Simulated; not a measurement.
# Si2SbHBrF at 2 levels of theory: results, times and hardware

Si2SbHBrF (SMILES F[Si]#[Sb]=[SiH]Br) has 6 atoms, and is taken here as neutral and with spin multiplicity 1. A run at the r²SCAN-D4/def2-SVP level (113 basis functions) needed 1.4 s, on 2 threads of an Intel Xeon 6975P-C (Granite Rapids). Every run below took under ten seconds.

Neighbour distances: Si–Sb 2.39 to 2.64 Å, Si–Br 2.29 Å, Si–F 1.65 Å, Si–H 1.45 Å. Single points, run with an electronic-structure code. Hardware for each run: 2 threads of an Intel Xeon 6975P-C (Granite Rapids).

| Method | Basis | Energy (hartree) | HOMO–LUMO gap (eV) | Wall time | Notes |
| --- | --- | --- | --- | --- | --- |
| r²SCAN-D4 | def2-SVP (113 functions) | −3493.30586 | 1.94 | 1.4 s | no search from other starts; core potential |
| HF | STO-3G (69 functions) | −9465.85694 | – | 0.70 s |  |

No ratio is drawn from the two times, since the runs differ in settings.

The r²SCAN-D4/def2-SVP run was launched with `dft run input.yaml --threads 2 --pin off --max-ram 4350MiB --events-out events.jsonl --progress --plain --runs-dir runs`.

Each time is the wall time of a single run on a shared host, where other jobs can slow it. The program was a development build of December 2026, and later builds may differ in speed. Unless noted, its times include a search for a lower state from other starts. Results belong to these settings; their convergence is not shown here.
